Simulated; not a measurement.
The cost of calculations on Sc7Ga9N16

The system is a periodic cell of composition Sc7Ga9N16. A run at the HSE06 level (96 atoms, 1×1×1 shifted k mesh) took 4.2 min, on one NVIDIA H100 GPU and 2 threads of an AMD EPYC 7R13 (Zen 3).

Cell: 96 atoms, space group P1, edges of 10.220, 11.801 and 9.727 Å, angles of 90°, 12.22 Å³ per atom. Single points with forces, populations and analysis of states, computed with an electronic-structure code. Settings: plane waves to 420 eV with PAW; a 1×1×1 shifted k mesh; no spin polarisation; symmetry off. Each run used one NVIDIA H100 GPU and 2 threads of an AMD EPYC 7R13 (Zen 3).

Method  Gap (eV)  Largest force (eV/Å)  Wall time
PBE     2.06      14.673                49 s
HSE06   3.18      15.304                4.2 min

No ratio is drawn from the two times, because of a GPU on a shared host. The gap is 1.12 eV wider with HSE06 than with PBE. The forces show that the atoms are well away from equilibrium. A busy host probably lengthened the run of PBE.

The HSE06 run was launched with:
    dft run in.yaml --threads 2 --pin off --max-ram 30400MiB --runs-dir r --events-out ev --progress --plain --backend cuda --devices 0, --max-vram 18GiB

Times are wall-clock times, each measured once on a shared host, where other jobs can slow it. Other jobs may have used the GPU too. The times of the program are those of a development build of December 2026. Gaps are read on the k mesh, which can miss the band edges. Results belong to these settings; their convergence is not shown here.
